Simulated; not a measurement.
# C2H4BK: results and run times by method

C2H4BK has 8 atoms, and is taken here as neutral and with spin multiplicity 1. A run at the r²SCAN-D4/def2-SVP level (86 basis functions) needed 0.76 s, on 2 threads of an Intel Xeon 6975P-C (Granite Rapids). Every run below took under ten seconds.

Neighbour distances include: K–C 2.80 Å, K–B 2.77 Å, C–C 1.31 Å, B–C 1.45 Å. Single points, run with an electronic-structure code. Each one ran with 2 threads of an Intel Xeon 6975P-C (Granite Rapids).

| Method | Basis | Energy (hartree) | Wall time | Notes |
| --- | --- | --- | --- | --- |
| r²SCAN-D4 | def2-SVP (86 functions) | −703.08130 | 0.76 s | no search from other starts |
| HF | STO-3G (32 functions) | −694.51175 | 0.10 s |  |

No cost ratio is given, since the runs differ in settings.

The r²SCAN-D4/def2-SVP run was launched with `dft run input.yaml --threads 2 --pin off --max-ram 4350MiB --events-out events.jsonl --progress --plain --runs-dir runs`.

Times are wall-clock times, each measured once on a host shared with other jobs, which makes it rough. The times of the program are those of a development build of December 2026. Unless noted, its times include a search for a lower state from other starts. Results belong to these settings; their convergence is not shown here.
